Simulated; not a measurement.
# How long does PBE0 take for C3H9ClO3Sn?

C3H9ClO3Sn has 17 atoms, and is taken here as neutral and with spin multiplicity 3, which need not be its ground state. A run at the PBE0-D4/def2-TZVP level (327 basis functions) took 3.2 min, on 4 threads of an Intel Xeon at 2.5 GHz.

Neighbour distances: Sn–Cl 2.35 Å, Sn–O 1.96 Å, C–O 1.41 Å, C–H 1.10 to 1.11 Å. Single points, run with an electronic-structure code. Settings: def2-TZVP (327 functions); unrestricted; no search from other starts; core potential. Each run used 4 threads of an Intel Xeon at 2.5 GHz.

| Method | Energy (hartree) | Wall time | Notes |
| --- | --- | --- | --- |
| PBE-D4 | −1019.40925 | 17 s | started from an earlier run |
| r²SCAN-D4 | −1019.84912 | 38 s | started from an earlier run |
| PBE0-D4 | −1019.43549 | 3.2 min |  |

No ratio to PBE-D4 is drawn for r²SCAN-D4 or PBE0-D4, because of different settings or a start from an earlier run.

The PBE0-D4 run was launched with `dft run in.yaml --threads 4 --pin off --events-out ev --progress --plain --max-ram 4787MiB`.

Times are wall-clock times, each measured once on a shared host, where other jobs can slow it. The times of the program are those of a development build of December 2026. The results hold for the settings shown, and need not be converged.
